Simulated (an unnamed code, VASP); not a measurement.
What PBE and r²SCAN cost for Cu2O

The system is a periodic cell of composition Cu2O. A run at the r²SCAN level (42 atoms, 2×2×2 shifted k mesh) took 17 min in VASP, with 4 MPI ranks on an Intel Xeon Platinum 8259CL (Cascade Lake).

Cell: 42 atoms, space group Pn-3m, edges of 7.355, 9.495 and 9.495 Å, angles of 113.6°, 105° and 105°, 12.76 Å³ per atom. Single points with forces and stress, computed with VASP 6.6.1. Settings: plane waves to 660 eV with PAW (Cu, O); a 2×2×2 shifted k mesh; no spin polarisation.

Method    Gap (eV)  Pressure (GPa)  Wall time  Hardware                                                Notes
r²SCAN    1.28      0.7             17 min     4 MPI ranks, Intel Xeon Platinum 8259CL (Cascade Lake)  also fields on a grid
r²SCAN+U  1.62      −1.6            14 min     1 × NVIDIA H100 + 4 MPI ranks, AMD EPYC 7R13 (Zen 3)    U = 6 eV on Cu

No cost ratio is given, since the runs differ in hardware and settings. The times of r²SCAN and r²SCAN+U include a first step with PBE, which took 6.3 min and 6.6 min. A busy host probably lengthened the run of r²SCAN+U.

Another cell: 42 atoms, space group Pn-3m, edges of 7.445, 9.611 and 9.611 Å, angles of 113.6°, 105° and 105°, 13.23 Å³ per atom. Single point with forces and stress, computed with the unnamed code. Settings: plane waves to 420 eV with PAW; a 5×5×5 k mesh; no spin polarisation. PBE result: gap 0.48 eV, pressure 0.0 GPa.

Each step of the r²SCAN run was launched with:
    mpirun -np 4 vasp_std > vasp.out

Each time is the wall time of a single run on a host shared with other jobs, which makes it rough. Other jobs may have used the GPU too. The unnamed code was a development build of December 2026. Gaps are read on the k mesh, which can miss the band edges. The results hold for the settings shown, and need not be converged.
